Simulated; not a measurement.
# How long does r²SCAN take for Al5P2?

The system is a crystal of composition Al5P2. A run at the r²SCAN level (7 atoms, 8×8×4 k mesh) needed 13 s, on 1 thread of an Intel Xeon 6975P-C (Granite Rapids). Every run below took under a minute.

Cell: 7 atoms, space group P-4m2, edges of 3.810, 3.810 and 9.968 Å, angles of 90°, 20.67 Å³ per atom. Single points with forces and stress, run with an electronic-structure code. Settings: no spin polarisation. Each one ran with 1 thread of an Intel Xeon 6975P-C (Granite Rapids).
- PBE (plane waves to 420 eV with PAW; 6×6×2 mesh): 2.6 s; no gap, pressure 0.0 GPa, largest force 0.118 eV/Å
- r²SCAN (plane waves to 500 eV with PAW; 8×8×4 mesh): 13 s; no gap, pressure −1.2 GPa, largest force 0.035 eV/Å

No ratio is drawn from the two times, since the runs differ in settings.

The r²SCAN run was launched with `dft run input.yaml --threads 1 --pin off --max-ram 2560MiB --backend cpu --events-out ev --progress --plain --runs-dir out`.

Each time is the wall time of a single run on a host shared with other jobs, which makes it rough. The program was a development build of December 2026, and later builds may differ in speed. Results belong to these settings; their convergence is not shown here.
